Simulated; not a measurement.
# Timings for MgHTeBr: PBE, CCSD(T) and more

MgHTeBr has 4 atoms, and is taken here as neutral and with spin multiplicity 1. A run at the CCSD(T)/def2-TZVPP level (144 basis functions) finished in 74 s, on 2 threads of an Arm Neoverse V2.

Neighbour distances: Te–Br 2.62 Å, Mg–Te 2.90 Å, Te–H 1.66 Å. Single points, run with an electronic-structure code. Settings: def2-TZVPP (144 functions); core potential. Each run used 2 threads of an Arm Neoverse V2.
- PBE-D4: 2.1 s; energy −3042.37150 hartree
- r²SCAN-D4: 5.5 s; energy −3042.93921 hartree
- B3LYP-D4: 3.3 s; energy −3043.02772 hartree
- PBE0-D4: 3.3 s; energy −3042.48899 hartree, HOMO–LUMO gap 3.15 eV
- ωB97M-V: 11 s; energy −3042.68561 hartree
- CCSD(T) (14 frozen orbitals): 74 s; energy −3040.57868 hartree, correlation energy −0.96513 hartree

On like hardware and at like settings, r²SCAN-D4 took about 2.7 times as long as PBE-D4, ωB97M-V about 5.1 times and CCSD(T) about 36 times.

The CCSD(T) run was launched with `dft run in.yaml --threads 2 --pin off --events-out ev --progress --plain --max-ram 4352MiB`.

Times are wall-clock times, each measured once on a shared host, where other jobs can slow it. The times of the program are those of a development build of December 2026. Unless noted, its times include a search for a lower state from other starts. The results hold for the settings shown, and need not be converged.
